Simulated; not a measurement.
# GaAlSbNH4: results and run times by method

GaAlSbNH4 has 8 atoms, and is taken here as neutral and with spin multiplicity 1. A run at the r²SCAN-D4/def2-SVP level (110 basis functions) took 3.3 s, on 2 threads of an Arm Neoverse V2.

Neighbour distances include: Ga–Sb 3.21 Å, Al–Sb 2.69 Å, Sb–N 2.36 Å, Ga–N 2.01 Å. Single points, run with an electronic-structure code. Each one ran with 2 threads of an Arm Neoverse V2.
- r²SCAN-D4 (def2-SVP, 110 functions; no search from other starts; core potential): 3.3 s; energy −2464.38306 hartree, HOMO–LUMO gap 2.70 eV
- HF (STO-3G, 63 functions): 4.5 s; energy −8447.32497 hartree

No cost ratio is given, since the runs differ in settings.

The r²SCAN-D4/def2-SVP run was launched with `dft run input.yaml --threads 2 --pin off --max-ram 4350MiB --events-out events.jsonl --progress --plain --runs-dir runs`.

Each time is the wall time of a single run on a host shared with other jobs, which makes it rough. The program was a development build of December 2026, and later builds may differ in speed. Unless noted, its times include a search for a lower state from other starts. Results belong to these settings; their convergence is not shown here.
